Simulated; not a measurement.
# Timings for MgAlH2F: PBE, CCSD(T) and more

MgAlH2F has 5 atoms, and is taken here as neutral and with spin multiplicity 1. A run at the CCSD(T)/def2-TZVPP level (133 basis functions) needed 16 s, on 2 threads of an Arm Neoverse V1. Every run below took under a minute.

Neighbour distances: Mg–Al 2.90 Å, Mg–F 1.77 Å. No bond of normal length joins MgAlF, H and H, which come within 0.80 Å. Single points, run with an electronic-structure code. Settings: def2-TZVPP (133 functions). Hardware for each run: 2 threads of an Arm Neoverse V1.
- PBE-D4: 1.1 s; energy −543.24843 hartree
- r²SCAN-D4: 2.4 s; energy −543.49693 hartree
- B3LYP-D4: 1.4 s; energy −543.65619 hartree
- PBE0-D4: 1.4 s; energy −543.28372 hartree, HOMO–LUMO gap 2.83 eV
- ωB97M-V: 5.5 s; energy −543.53958 hartree
- CCSD(T) (7 frozen orbitals): 16 s; energy −542.74922 hartree, correlation energy −0.58184 hartree

With matching settings and hardware, r²SCAN-D4 took about 2.2 times as long as PBE-D4, ωB97M-V about 5.0 times and CCSD(T) about 14 times.

The CCSD(T) run was launched with `dft run in.yaml --threads 2 --pin off --events-out ev --progress --plain --max-ram 4352MiB`.

Times are wall-clock times, each measured once on a host shared with other jobs, which makes it rough. The times of the program are those of a development build of December 2026. Unless noted, its times include a search for a lower state from other starts. Results belong to these settings; their convergence is not shown here.
